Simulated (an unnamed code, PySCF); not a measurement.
# What r²SCAN cost for C5H9N3

C5H9N3 (SMILES CC(C)n1ccnn1) has 17 atoms, and is taken here as neutral and with spin multiplicity 1.

Neighbour distances: N–N 1.28 to 1.33 Å, C–N 1.35 to 1.44 Å, C–C 1.38 to 1.53 Å, C–H 1.07 to 1.10 Å. Single points, computed with the unnamed code. Hardware for each run: 4 threads of an AMD EPYC 9R45 (Zen 5).
- r²SCAN-D4 (def2-SVP, 157 functions; no search from other starts): 0.70 s; energy −359.69931 hartree
- HF (STO-3G, 49 functions): 0.12 s; energy −353.46025 hartree

No cost ratio is given, since the runs differ in settings.

Another geometry was used too. Neighbour distances: N–N 1.28 to 1.33 Å, C–N 1.35 to 1.45 Å, C–C 1.38 to 1.53 Å, C–H 1.07 to 1.10 Å. NMR calculation with field gradients and fields on a grid, computed with PySCF 2.14.0 (with in-house routines). Settings: pcSseg-1 (181 functions); density fitting; PBE0. Result: mean C shielding 112.5 ppm, mean H shielding 28.40 ppm, HOMO–LUMO gap 7.58 eV.

The r²SCAN-D4/def2-SVP run was launched with `dft run input.yaml --threads 4 --pin off --max-ram 7830MiB --events-out events.jsonl --progress --plain --runs-dir runs`.

Each time is the wall time of a single run on a host shared with other jobs, which makes it rough. The times of the unnamed code are those of a development build of December 2026. Unless noted, its times include a search for a lower state from other starts. Results belong to these settings; their convergence is not shown here.
